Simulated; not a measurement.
# C6H6FNO: results and run times by method

C6H6FNO (SMILES COc1ccncc1F) has 15 atoms, and is taken here as neutral and with spin multiplicity 1. A run at the r²SCAN-D4/def2-SVP level (156 basis functions) needed 5.1 s, on 2 threads of an Arm Neoverse V1.

Neighbour distances include: C–F 1.35 Å, C–O 1.35 to 1.41 Å, C–N 1.32 Å, C–C 1.38 to 1.40 Å. Single points, computed with an electronic-structure code. Each one ran with 2 threads of an Arm Neoverse V1.
- r²SCAN-D4 (def2-SVP, 156 functions; no search from other starts): 5.1 s; energy −461.45389 hartree, HOMO–LUMO gap 4.90 eV
- HF (STO-3G, 51 functions): 0.42 s; energy −453.50827 hartree

No cost ratio is given, since the runs differ in settings.

The r²SCAN-D4/def2-SVP run was launched with `dft run input.yaml --threads 2 --pin off --max-ram 5220MiB --events-out events.jsonl --progress --plain --runs-dir runs`.

Each time is the wall time of a single run on a host shared with other jobs, which makes it rough. The times of the program are those of a development build of December 2026. Unless noted, its times include a search for a lower state from other starts. The results hold for the settings shown, and need not be converged.
